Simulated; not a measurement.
# Timings for Na3CoN6O12: PBE and r²SCAN

The system is a periodic cell of composition Na3CoN6O12. A run at the r²SCAN level (22 atoms, 4×4×4 k mesh) finished in 58 s, on 4 threads of an Arm Neoverse V2.

Cell: 22 atoms, space group R-3m, edges of 6.705 Å, angles of 71.2°, 11.92 Å³ per atom. Single points with forces, stress, populations and field gradients, computed with an electronic-structure code. Settings: a 4×4×4 k mesh; spin-polarised. Each run used 4 threads of an Arm Neoverse V2.
- PBE (plane waves to 550 eV with PAW; also fields on a grid): 35 s; gap 2.44 eV, pressure 1.8 GPa, largest force 0.016 eV/Å
- r²SCAN (plane waves to 500 eV with PAW): 58 s; gap 2.81 eV, pressure −2.4 GPa

No ratio is drawn from the two times, since the runs differ in settings.

The r²SCAN run was launched with `dft run input.yaml --threads 4 --pin off --max-ram 8192MiB --backend cpu --events-out ev --progress --plain --runs-dir out`.

Times are wall-clock times, each measured once on a shared host, where other jobs can slow it. The times of the program are those of a development build of December 2026. With spin, its times can include a search for a lower state. Gaps are read on the k mesh, which can miss the band edges. Some runs may not have reached the lowest state. The results hold for the settings shown, and need not be converged.
